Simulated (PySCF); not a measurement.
# C3BCl2F3: results and run times by method

C3BCl2F3 (SMILES FC(F)(F)C#CB(Cl)Cl) has 9 atoms, and is taken here as neutral and with spin multiplicity 1. An NMR calculation at the PBE0/pcSseg-1 level (167 basis functions) finished in 23 s in PySCF, on 1 thread of an Arm Neoverse V1.

Neighbour distances: B–Cl 1.74 Å, C–F 1.33 Å, C–C 1.21 to 1.47 Å, B–C 1.52 Å. NMR calculations, run with PySCF 2.14.0 (with in-house routines). Settings: pcSseg-1 (167 functions); density fitting. Each one ran with 1 thread of an Arm Neoverse V1.

| Method | Mean C shielding (ppm) | HOMO–LUMO gap (eV) | Wall time |
| --- | --- | --- | --- |
| BP86 | 73.4 | 4.09 | 26 s |
| PBE | 73.5 | 4.08 | 29 s |
| PBE0 | 79.0 | 6.25 | 23 s |
| WP04 | 70.0 | 5.32 | 20 s |
| ωB97X-D | 79.7 | 9.89 | 29 s |

With matching settings and hardware, PBE0 took about 0.78 times as long as PBE. A ratio under one can come from fewer iterations or a quieter host.

Times are wall-clock times, each measured once on a host shared with other jobs, which makes it rough. The results hold for the settings shown, and need not be converged.
